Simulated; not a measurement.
# What HF and r²SCAN cost for CH7GeMgS

CH7GeMgS (SMILES C[S+]([MgH])[GeH3]) has 11 atoms, and is taken here with a charge of +1 and with spin multiplicity 1. A run at the r²SCAN-D4/def2-SVP level (117 basis functions) took 2.3 s, on 2 threads of an Intel Xeon at 2.7 GHz. Every run below took under ten seconds.

Neighbour distances include: Ge–S 2.26 Å, Mg–S 2.43 Å, C–S 1.83 Å, Ge–H 1.50 to 1.53 Å. Single points, computed with an electronic-structure code. Each one ran with 2 threads of an Intel Xeon at 2.7 GHz.
- r²SCAN-D4 (def2-SVP, 117 functions; no search from other starts): 2.3 s; energy −2716.77996 hartree
- HF (STO-3G, 48 functions): 0.49 s; energy −2683.46936 hartree

No ratio is drawn from the two times, since the runs differ in settings.

The r²SCAN-D4/def2-SVP run was launched with `dft run input.yaml --threads 2 --pin off --max-ram 4350MiB --events-out events.jsonl --progress --plain --runs-dir runs`.

Each time is the wall time of a single run on a shared host, where other jobs can slow it. The program was a development build of December 2026, and later builds may differ in speed. Unless noted, its times include a search for a lower state from other starts. The results hold for the settings shown, and need not be converged.
